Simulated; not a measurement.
# What PBE and HSE06 cost for ZrC

The system is a crystal of composition ZrC. A run at the HSE06 level (4 atoms, 6×6×6 k mesh) needed 49 s, on 2 threads of an Arm Neoverse V2. Every run below took under a minute.

Cell: 4 atoms, space group P6_3mc, edges of 3.887, 3.887 and 4.718 Å, angles of 90°, 90° and 120°, 15.43 Å³ per atom. Single points with forces, stress, populations and fields on a grid, run with an electronic-structure code. Settings: no spin polarisation. Hardware for each run: 2 threads of an Arm Neoverse V2.
- PBE (plane waves to 420 eV with PAW; 12×12×6 mesh; also bands on a path, DOS and Bader charges): 38 s; no gap, pressure 0.0 GPa, largest force 0.000 eV/Å
- r²SCAN (plane waves to 500 eV with PAW; 12×12×6 mesh): 11 s; no gap, pressure −0.1 GPa, largest force 0.006 eV/Å
- HSE06 (plane waves to 420 eV with PAW; 6×6×6 mesh): 49 s; no gap, pressure −2.3 GPa, largest force 0.162 eV/Å

No ratio to PBE is drawn for r²SCAN or HSE06, since the runs differ in settings.

The HSE06 run was launched with `dft run input.yaml --threads 2 --pin off --max-ram 2662MiB --backend cpu --events-out ev --progress --plain --runs-dir out`.

Each time is the wall time of a single run on a host shared with other jobs, which makes it rough. The times of the program are those of a development build of December 2026. The results hold for the settings shown, and need not be converged.
